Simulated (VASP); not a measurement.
# Timings for Mn3NiGe: LDA and r²SCAN

The system is a crystal of composition Mn3NiGe. A relaxation of cell and atoms at the r²SCAN level (5 atoms, 5×5×5 k mesh) needed 33 min in VASP, with 1 MPI rank on an AMD EPYC 7R13 (Zen 3).

Starting cell: 5 atoms, space group Pm-3m, edges of 4.082 Å, angles of 90°, 13.60 Å³ per atom. Relaxations of cell and atoms, computed with VASP 6.6.1. Settings: a 5×5×5 k mesh; no spin polarisation. Hardware for each run: 1 MPI rank on an AMD EPYC 7R13 (Zen 3).

| Method | Basis | Relaxed volume (Å³/atom) | Gap (eV) | Wall time |
| --- | --- | --- | --- | --- |
| LDA | PAW (Ge_d, Mn_pv, Ni), 600 eV | 14.40 | none | 3.0 min |
| r²SCAN | PAW (Ge_d, Mn_pv, Ni), 660 eV | 15.01 | none | 33 min |

No cost ratio is given, since the runs differ in settings. The time of r²SCAN includes a first relaxation with PBE, which took 10 min.

Each step of the r²SCAN run was launched with `mpirun -np 1 vasp_std > vasp.out`.

Each time is the wall time of a single run on a shared host, where other jobs can slow it. Results belong to these settings; their convergence is not shown here.
